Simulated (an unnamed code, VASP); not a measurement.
# MgAl19 at 2 levels of theory: results, times and hardware

The system is a slab of composition MgAl19. A relaxation of the atoms at the r²SCAN+rVV10 level (20 atoms, 6×6×1 k mesh) finished in 86 s in the unnamed code, on 4 threads of an Arm Neoverse V1.

Starting cell: 20 atoms, edges of 5.637, 5.637 and 21.206 Å, angles of 90°, 90° and 120°. Relaxation of the atoms, computed with the unnamed code. Settings: plane waves to 500 eV with PAW (an earlier set); a 6×6×1 k mesh; no spin polarisation. r²SCAN+rVV10 took 86 s on 4 threads of an Arm Neoverse V1. Result: no gap.

Another structure of this composition, at the start: 20 atoms, edges of 5.678, 5.678 and 21.272 Å, angles of 90°, 90° and 120°. Relaxation of the atoms, run with VASP 6.6.1. Settings: plane waves to 520 eV with PAW (Al, Mg); a 9×9×1 k mesh; no spin polarisation; PBEsol. Result: no gap.

The r²SCAN+rVV10 run was launched with `dft run input.yaml --threads 4 --pin off --max-ram 11264MiB --backend cpu --events-out ev --progress --plain --runs-dir out`.

Times are wall-clock times, each measured once on a host shared with other jobs, which makes it rough. The times of the unnamed code are those of a development build of December 2026. The results hold for the settings shown, and need not be converged.
